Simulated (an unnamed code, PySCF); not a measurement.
# SnH4S2 at 6 levels of theory: results, times and hardware

SnH4S2 (SMILES [SH][SnH2][SH]) has 7 atoms, and is taken here as neutral and with spin multiplicity 1. A run at the MP2/def2-SVP level (82 basis functions) took 15 s in PySCF, on 1 thread of an Intel Xeon at 2.7 GHz.

Neighbour distances: Sn–S 2.40 Å, Sn–H 1.70 Å, S–H 1.34 Å. Single points with forces, computed with PySCF 2.14.0. Hardware for each run: 1 thread of an Intel Xeon at 2.7 GHz.

| Method | Basis | Energy (hartree) | Correlation energy (hartree) | HOMO–LUMO gap (eV) | Dipole (D) | Wall time | Notes |
| --- | --- | --- | --- | --- | --- | --- | --- |
| BLYP | 3-21G (65 functions) | −6793.65072 | – | 4.50 | 2.64 | 25 s |  |
| TPSS | def2-SVP (82 functions) | −1012.83301 | – | 4.59 | 1.93 | 46 s | core potential |
| HF | def2-SVP (82 functions) | −1010.52178 | – | 12.83 | 2.18 | 7.8 s | core potential |
| PBE0 | def2-SVP (82 functions) | −1012.59097 | – | 6.49 | 2.04 | 28 s | core potential |
| MP2 | def2-SVP (82 functions) | −1010.89837 | −0.37659 | – | – | 15 s | 14 frozen orbitals; core potential |

At the same numerical settings on the same kind of machine, PBE0/def2-SVP took about 0.60 times as long as TPSS/def2-SVP, and MP2/def2-SVP about 0.32 times. A ratio under one can come from fewer iterations or a quieter host.

Neighbour distances at the start: Sn–S 2.39 to 2.40 Å, Sn–H 1.76 Å, S–H 1.41 to 1.44 Å. Geometry optimisations, computed with the unnamed code. Settings: def2-SVP (82 functions); core potential.

| Method | Energy (hartree) | Dipole (D) | Hardware | Notes |
| --- | --- | --- | --- | --- |
| PBE | −1012.50943 | 1.91 | 1 thread, Arm Neoverse N1 | no search from other starts |
| PBE0 | −1012.59135 | 2.04 | 1 thread, Arm Neoverse V2 |  |

The MP2/def2-SVP run was launched with `OMP_NUM_THREADS=1 python run.py`.

Times are wall-clock times, each measured once on a host shared with other jobs, which makes it rough. The unnamed code was a development build of December 2026. Results belong to these settings; their convergence is not shown here.
